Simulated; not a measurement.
How long does CCSD(T) take for C2H3ClO?

C2H3ClO (SMILES C=C(O)Cl) has 7 atoms, and is taken here as neutral and with spin multiplicity 1. A run at the CCSD(T)/def2-TZVPP level (177 basis functions) needed 20 s, on 2 threads of an Intel Xeon Platinum 8559C (Emerald Rapids). Every run below took under a minute.

Neighbour distances include: C–Cl 1.72 Å, C–O 1.34 Å, C–C 1.33 Å, O–H 0.96 Å. Single points, run with an electronic-structure code. Each run used 2 threads of an Intel Xeon Platinum 8559C (Emerald Rapids).

Method     Basis                       Energy (hartree)  Correlation energy (hartree)  HOMO–LUMO gap (eV)  Dipole (D)  Wall time  Notes
LDA        def2-TZVPP (177 functions)  −610.74995        –                             5.09                –           0.60 s
BLYP-D4    def2-TZVPP (177 functions)  −613.45521        –                             5.12                –           0.95 s
B97M-V     def2-TZVPP (177 functions)  −613.35021        –                             5.75                –           3.3 s
r²SCAN-D4  def2-TZVPP (177 functions)  −613.37868        –                             5.61                2.17        1.9 s      also forces
HSE06-D4   def2-TZVPP (177 functions)  −613.15405        –                             6.58                –           1.5 s
PBE0-D4    def2-TZVPP (177 functions)  −613.16971        –                             7.36                –           1.4 s
ωB97X-V    def2-TZVPP (177 functions)  −613.37214        –                             11.94               –           3.3 s
PBE-QIDH   def2-TZVPP (177 functions)  −613.05694        –                             –                   –           2.4 s      8 frozen orbitals
MP2        def2-QZVPP (331 functions)  −612.71915        −0.81044                      –                   –           8.5 s      8 frozen orbitals
RPA@PBE    def2-TZVPP (177 functions)  −613.03709        −1.19253                      –                   –           2.2 s      8 frozen orbitals
CCSD(T)    def2-TZVPP (177 functions)  −612.70220        −0.81320                      –                   –           20 s       8 frozen orbitals

On like hardware and at like settings, PBE-QIDH/def2-TZVPP took about 0.73 times as long as B97M-V/def2-TZVPP, RPA@PBE/def2-TZVPP about 0.66 times and CCSD(T)/def2-TZVPP about 5.9 times. A ratio under one can come from fewer iterations or a quieter host. No ratio to B97M-V/def2-TZVPP is drawn for MP2/def2-QZVPP, since the runs differ in settings.

The CCSD(T)/def2-TZVPP run was launched with:
    dft run in.yaml --threads 2 --pin off --events-out ev --progress --plain --max-ram 4352MiB

Times are wall-clock times, each measured once on a shared host, where other jobs can slow it. The program was a development build of December 2026, and later builds may differ in speed. Unless noted, its times include a search for a lower state from other starts. Results belong to these settings; their convergence is not shown here.
